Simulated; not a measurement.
# Timings for Sr4S4: PBE, CCSD(T) and more

Sr4S4 has 8 atoms, and is taken here as neutral and with spin multiplicity 1. A run at the CCSD(T)/def2-SVP level (164 basis functions) needed 1.8 min, on 4 threads of an Arm Neoverse V1, building on an earlier run.

Neighbour distances: Sr–Sr 4.85 to 4.87 Å, Sr–S 2.70 Å. Single points, run with an electronic-structure code. Settings: no search from other starts. Each one ran with 4 threads of an Arm Neoverse V1.

| Method | Basis | Energy (hartree) | Correlation energy (hartree) | HOMO–LUMO gap (eV) | Dipole (D) | Wall time | Notes |
| --- | --- | --- | --- | --- | --- | --- | --- |
| LDA | def2-TZVP (280 functions) | −1710.20811 | – | 2.07 | – | 3.3 s | core potential; started from an earlier run |
| PBE-D4 | def2-TZVP (280 functions) | −1715.41237 | – | 2.07 | – | 6.5 s | core potential; started from an earlier run |
| B97M-V | def2-TZVP (280 functions) | −1715.75711 | – | 2.31 | – | 37 s | core potential; started from an earlier run |
| r²SCAN-D4 | def2-TZVP (280 functions) | −1716.05006 | – | 2.69 | – | 16 s | core potential; started from an earlier run |
| HF | STO-3G (124 functions) | −13969.26102 | – | 7.24 | – | 2.2 s |  |
| CAM-B3LYP-D4 | def2-TZVP (280 functions) | −1716.01399 | – | 5.42 | – | 14 s | core potential; started from an earlier run |
| PBE0-D4 | def2-TZVP (280 functions) | −1715.51790 | – | 3.69 | 0.05 | 17 s | core potential; started from an earlier run; also forces |
| MP2 | def2-TZVP (280 functions) | −1713.37969 | −1.33957 | – | – | 9.0 s | 20 frozen orbitals; core potential; started from an earlier run |
| RPA@PBE | def2-TZVP (280 functions) | −1714.04955 | −2.09727 | – | – | 17 s | 20 frozen orbitals; core potential; started from an earlier run |
| CCSD(T) | def2-SVP (164 functions) | −1712.37439 | −0.89055 | – | – | 1.8 min | 20 frozen orbitals; core potential; started from an earlier run |

No ratio to PBE-D4/def2-TZVP is drawn for the higher levels, because of different settings or a start from an earlier run.

The CCSD(T)/def2-SVP run was launched with `dft run in.yaml --threads 4 --pin off --events-out ev --progress --plain --max-ram 4787MiB`.

Times are wall-clock times, each measured once on a shared host, where other jobs can slow it. The program was a development build of December 2026, and later builds may differ in speed. The results hold for the settings shown, and need not be converged.
